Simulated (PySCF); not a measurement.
# C6H7N2O at 2 levels of theory: results, times and hardware

C6H7N2O (SMILES CC([O-])c1cnccn1) has 16 atoms, and is taken here with a charge of −1 and with spin multiplicity 1. An NMR calculation at the PBE0/pcSseg-1 level (188 basis functions) finished in 24 s in PySCF, on 1 thread of an Arm Neoverse V1.

Neighbour distances: C–O 1.32 Å, C–N 1.33 to 1.34 Å, C–C 1.39 to 1.55 Å, C–H 1.09 to 1.14 Å. NMR calculation, run with PySCF 2.14.0 (with in-house routines). Settings: pcSseg-1 (188 functions); density fitting. PBE0 took 24 s on 1 thread of an Arm Neoverse V1. Result: mean C shielding 60.7 ppm, mean H shielding 26.30 ppm, HOMO–LUMO gap 2.85 eV.

The geometry is the same as above. Single point, run with PySCF 2.14.0 (with in-house routines). Settings: ma-def2-SVP (197 functions); density fitting; continuum solvent, dichloromethane. ωB97X-D3(BJ) took 15 s on 1 thread of an Arm Neoverse V1. Result: energy −417.53450 hartree, HOMO–LUMO gap 8.40 eV.

Each time is the wall time of a single run on a host shared with other jobs, which makes it rough. The results hold for the settings shown, and need not be converged.
